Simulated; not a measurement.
In4Al6As6P4 at 2 levels of theory: results, times and hardware

The system is an interface cell of composition In4Al6As6P4. A run at the HSE06 level (20 atoms, 4×4×1 k mesh) needed 25 s, on one NVIDIA H100 GPU and 4 threads of an AMD EPYC 7R13 (Zen 3). Every run below took under a minute.

Cell: 20 atoms, edges of 4.156, 4.156 and 28.094 Å, angles of 90°. Single points with forces, populations and analysis of states, computed with an electronic-structure code. Settings: a 4×4×1 k mesh; no spin polarisation. Hardware for each run: one NVIDIA H100 GPU and 4 threads of an AMD EPYC 7R13 (Zen 3).

Method  Basis        Gap (eV)  Largest force (eV/Å)  Wall time
r²SCAN  PAW, 500 eV  1.48      0.076                 5.0 s
HSE06   PAW, 420 eV  1.79      0.031                 25 s

No cost ratio is given, since the runs differ in settings.

The HSE06 run was launched with:
    dft run in.yaml --threads 4 --pin off --max-ram 38950MiB --runs-dir r --events-out ev --progress --plain --backend cuda --devices 0, --max-vram 37GiB

Times are wall-clock times, each measured once on a host shared with other jobs, which makes it rough. Other jobs may have used the GPU too. The program was a development build of December 2026, and later builds may differ in speed. Gaps lie between the cell's highest filled and lowest empty level on the k mesh. Results belong to these settings; their convergence is not shown here.
